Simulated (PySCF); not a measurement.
# What KT2 and PBE0 cost for C8H20P

C8H20P (SMILES CCCC[PH2+]C(C)(C)C) has 29 atoms, and is taken here with a charge of +1 and with spin multiplicity 1. An NMR calculation at the PBE0/pcSseg-1 level (260 basis functions) took 1.7 min in PySCF, on 1 thread of an Arm Neoverse N1.

Neighbour distances: C–P 1.81 to 1.84 Å, C–C 1.52 to 1.53 Å, P–H 1.41 Å, C–H 1.10 to 1.11 Å. NMR calculations, computed with PySCF 2.14.0 (with in-house routines). Settings: pcSseg-1 (260 functions); density fitting. Each one ran with 1 thread of an Arm Neoverse N1.
- KT2: 2.3 min; mean C shielding 156.3 ppm, mean H shielding 29.17 ppm, HOMO–LUMO gap 6.36 eV
- PBE0 (continuum solvent, water): 1.7 min; mean C shielding 160.2 ppm, mean H shielding 29.35 ppm, HOMO–LUMO gap 9.53 eV

No cost ratio is given, since the runs differ in settings.

Each time is the wall time of a single run on a host shared with other jobs, which makes it rough. The results hold for the settings shown, and need not be converged.
